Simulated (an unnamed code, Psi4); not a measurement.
# What PBE and CCSD(T) cost for CH3BFN

CH3BFN (SMILES BC(=N)F) has 7 atoms, and is taken here as neutral and with spin multiplicity 3, which need not be its ground state. A run at the CCSD(T)/def2-SVPD level (107 basis functions) took 3.8 min in the unnamed code, on 1 thread of an Arm Neoverse V1.

Neighbour distances include: C–F 1.34 Å, C–N 1.26 Å, B–C 1.56 Å, N–H 1.02 Å. Single points, computed with the unnamed code. Settings: unrestricted. Each one ran with 1 thread of an Arm Neoverse V1.

| Method | Basis | Energy (hartree) | Correlation energy (hartree) | Wall time | Notes |
| --- | --- | --- | --- | --- | --- |
| BLYP | def2-SVPD (107 functions) | −218.98591 | – | 16 s |  |
| PBE | def2-SVPD (107 functions) | −218.78898 | – | 14 s |  |
| r²SCAN | def2-SVPD (107 functions) | −218.91974 | – | 31 s |  |
| HF | def2-SVPD (107 functions) | −217.86486 | – | 14 s |  |
| B3LYP | 6-31G* (66 functions) | −219.17910 | – | 9.9 s |  |
| MP2 | def2-SVPD (107 functions) | −218.41054 | −0.54568 | 12 s | 4 frozen orbitals |
| CCSD(T) | def2-SVPD (107 functions) | −218.47343 | −0.60857 | 3.8 min | 4 frozen orbitals |

No ratio to PBE/def2-SVPD is drawn for the higher levels, because of different settings or searches for a lower state. MP2/def2-SVPD gives 90 % of the correlation energy of CCSD(T)/def2-SVPD. The T1 diagnostic reaches 0.047, so coupled cluster is less dependable here than usual.

The geometry is the same as above. Single points, run with Psi4 1.11. Settings: def2-SVPD (107 functions); unrestricted.

| Method | Energy (hartree) | Correlation energy (hartree) | Dipole (D) | Notes |
| --- | --- | --- | --- | --- |
| HF | −217.86486 | – | 2.82 | also forces |
| ωB97M-V | −218.93959 | – | 2.42 |  |
| B2PLYP | −218.82308 | – | – | 4 frozen orbitals |
| MP2 | −218.41054 | −0.54568 | – | 4 frozen orbitals |
| MP3 | −218.43820 | −0.57335 | – | 4 frozen orbitals |

The CCSD(T)/def2-SVPD run was launched with `dft run run.yaml --threads 1 --pin off --max-ram 2610MiB --events-out events.jsonl --progress --plain --runs-dir runs`.

Times are wall-clock times, each measured once on a host shared with other jobs, which makes it rough. The unnamed code was a development build of December 2026, and later builds may differ in speed. Unless noted, its times include a search for a lower state from other starts. Results belong to these settings; their convergence is not shown here.
